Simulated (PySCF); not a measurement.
# How long does G₀W₀@B3LYP take for CH3O2S?

CH3O2S (SMILES CS(=O)[O-]) has 7 atoms, and is taken here with a charge of −1 and with spin multiplicity 1. A run at the G₀W₀@B3LYP/6-311++G(2d,2p) level (146 basis functions) took 49 s in PySCF, on 1 thread of an Arm Neoverse V1. Every run below took under a minute.

Neighbour distances: S–O 1.49 Å, C–S 1.94 Å, C–H 1.08 to 1.09 Å. Single point, computed with PySCF 2.14.0. Settings: 6-311++G(2d,2p) (146 functions). G₀W₀@B3LYP took 49 s on 1 thread of an Arm Neoverse V1. Result: HOMO–LUMO gap 6.05 eV.

The GW gap is that between quasiparticle levels.

Neighbour distances: S–O 1.49 Å, C–S 1.94 Å, C–H 1.08 to 1.09 Å. NMR calculation, computed with PySCF 2.14.0 (with in-house routines). Settings: 6-31++G** (94 functions); density fitting; continuum solvent, chloroform. WP04 took 7.9 s on 1 thread of an Arm Neoverse V1. Result: mean C shielding 133.9 ppm, mean H shielding 30.66 ppm, HOMO–LUMO gap 5.53 eV.

The G₀W₀@B3LYP/6-311++G(2d,2p) run was launched with `OMP_NUM_THREADS=1 python input.py`.

Times are wall-clock times, each measured once on a shared host, where other jobs can slow it. The results hold for the settings shown, and need not be converged.
